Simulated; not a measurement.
CH4B2S: results and run times by method

CH4B2S (SMILES BB1CS1) has 8 atoms, and is taken here as neutral and with spin multiplicity 1. A run at the r²SCAN-D4/def2-SVP level (80 basis functions) took 2.5 s, on 2 threads of an Intel Xeon at 2.5 GHz (Skylake/Cascade Lake).

Neighbour distances include: C–S 1.82 Å, B–S 1.75 Å, B–C 1.56 Å, B–B 1.60 Å. Single points, computed with an electronic-structure code. Hardware for each run: 2 threads of an Intel Xeon at 2.5 GHz (Skylake/Cascade Lake).

Method     Basis                    Energy (hartree)  HOMO–LUMO gap (eV)  Wall time  Notes
r²SCAN-D4  def2-SVP (80 functions)  −488.08337        4.06                2.5 s      no search from other starts
HF         STO-3G (28 functions)    −481.61804        –                   0.46 s

No ratio is drawn from the two times, since the runs differ in settings.

The r²SCAN-D4/def2-SVP run was launched with:
    dft run input.yaml --threads 2 --pin off --max-ram 4350MiB --events-out events.jsonl --progress --plain --runs-dir runs

Times are wall-clock times, each measured once on a host shared with other jobs, which makes it rough. The times of the program are those of a development build of December 2026. Unless noted, its times include a search for a lower state from other starts. Results belong to these settings; their convergence is not shown here.
